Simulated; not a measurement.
# The cost of calculations on Mg3ZnO4

The system is a crystal of composition Mg3ZnO4. A run at the HSE06 level (8 atoms, 4×4×4 k mesh) finished in 31 s, on 4 threads of an Intel Xeon Platinum 8488C (Sapphire Rapids). Every run below took under a minute.

Cell: 8 atoms, space group P-43m, edges of 4.557 Å, angles of 90°, 11.83 Å³ per atom. Single points with forces, stress and bands on a path, run with an electronic-structure code. Settings: no spin polarisation. Each one ran with 4 threads of an Intel Xeon Platinum 8488C (Sapphire Rapids).

| Method | Basis | k mesh | Gap (eV) | Pressure (GPa) | Largest force (eV/Å) | Wall time | Notes |
| --- | --- | --- | --- | --- | --- | --- | --- |
| PBE | PAW, 420 eV | 6×6×6 | 2.79 | 4.3 | 0.092 | 3.1 s | also fields on a grid |
| r²SCAN | PAW, 500 eV | 6×6×6 | 3.37 | 0.0 | 0.000 | 4.0 s |  |
| HSE06 | PAW, 420 eV | 4×4×4 | 4.45 | 0.4 | 0.035 | 31 s | also fields on a grid |
| PBE0 | PAW, 420 eV | 4×4×4 | 5.16 | 0.3 | 0.027 | 31 s |  |

No ratio to PBE is drawn for r²SCAN, HSE06 or PBE0, since the runs differ in settings.

Starting cell: 8 atoms, space group P-43m, edges of 4.609 Å, angles of 90°, 12.24 Å³ per atom. Relaxation of cell and atoms, computed with an electronic-structure code. Settings: plane waves to 500 eV with PAW; a 6×6×6 k mesh; no spin polarisation. r²SCAN took 12 s on 4 threads of an Intel Xeon Platinum 8488C (Sapphire Rapids). Result: relaxed volume 11.83 Å³/atom, gap 3.37 eV.

The HSE06 run was launched with `dft run input.yaml --threads 4 --pin off --max-ram 5529MiB --backend cpu --events-out ev --progress --plain --runs-dir out`.

Times are wall-clock times, each measured once on a shared host, where other jobs can slow it. The program was a development build of December 2026, and later builds may differ in speed. Gaps are read on the k mesh, which can miss the band edges. Results belong to these settings; their convergence is not shown here.
